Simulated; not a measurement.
# Timings for CH7AsGe: PBE, CCSD(T) and more

CH7AsGe has 10 atoms, and is taken here as neutral and with spin multiplicity 1. A run at the CCSD(T)/def2-TZVPP level (225 basis functions) needed 80 s, on 8 threads of an Arm Neoverse V2. Every run below took under five minutes.

Neighbour distances include: Ge–As 2.43 Å, Ge–C 1.95 Å, As–H 1.52 Å, Ge–H 1.54 Å. The geometry need not be a minimum. Single points, computed with an electronic-structure code. Each one ran with 8 threads of an Arm Neoverse V2.

| Method | Basis | Energy (hartree) | Correlation energy (hartree) | HOMO–LUMO gap (eV) | Wall time | Notes |
| --- | --- | --- | --- | --- | --- | --- |
| LDA | def2-TZVPP (225 functions) | −4348.34574 | – | – | 0.75 s |  |
| PBE-D4 | def2-TZVPP (225 functions) | −4354.50594 | – | – | 1.1 s |  |
| B97M-V | def2-TZVPP (225 functions) | −4354.42170 | – | – | 4.6 s |  |
| r²SCAN-D4 | def2-TZVPP (225 functions) | −4355.17643 | – | – | 2.4 s |  |
| B3LYP-D4 | def2-TZVPP (225 functions) | −4355.32970 | – | – | 1.5 s |  |
| PBE0-D4 | def2-TZVPP (225 functions) | −4354.63860 | – | 7.42 | 1.8 s |  |
| ωB97M-V | def2-TZVPP (225 functions) | −4354.93352 | – | – | 4.7 s |  |
| B2PLYP | def2-TZVPP (225 functions) | −4354.43209 | – | – | 2.9 s | 19 frozen orbitals |
| MP2 | def2-QZVPP (445 functions) | −4352.90359 | −1.28029 | – | 13 s | 19 frozen orbitals |
| RPA@PBE | def2-TZVPP (225 functions) | −4352.65667 | −1.18241 | – | 2.6 s | 19 frozen orbitals |
| CCSD(T) | def2-TZVPP (225 functions) | −4352.31795 | −0.78384 | – | 80 s | 19 frozen orbitals |

With matching settings and hardware, B2PLYP/def2-TZVPP took about 2.5 times as long as PBE-D4/def2-TZVPP, RPA@PBE/def2-TZVPP about 2.3 times and CCSD(T)/def2-TZVPP about 70 times. No ratio to PBE-D4/def2-TZVPP is drawn for MP2/def2-QZVPP, since the runs differ in settings.

The CCSD(T)/def2-TZVPP run was launched with `dft run in.yaml --threads 8 --pin off --events-out ev --progress --plain --max-ram 19148MiB`.

Times are wall-clock times, each measured once on a host shared with other jobs, which makes it rough. The program was a development build of December 2026, and later builds may differ in speed. Unless noted, its times include a search for a lower state from other starts. The results hold for the settings shown, and need not be converged.
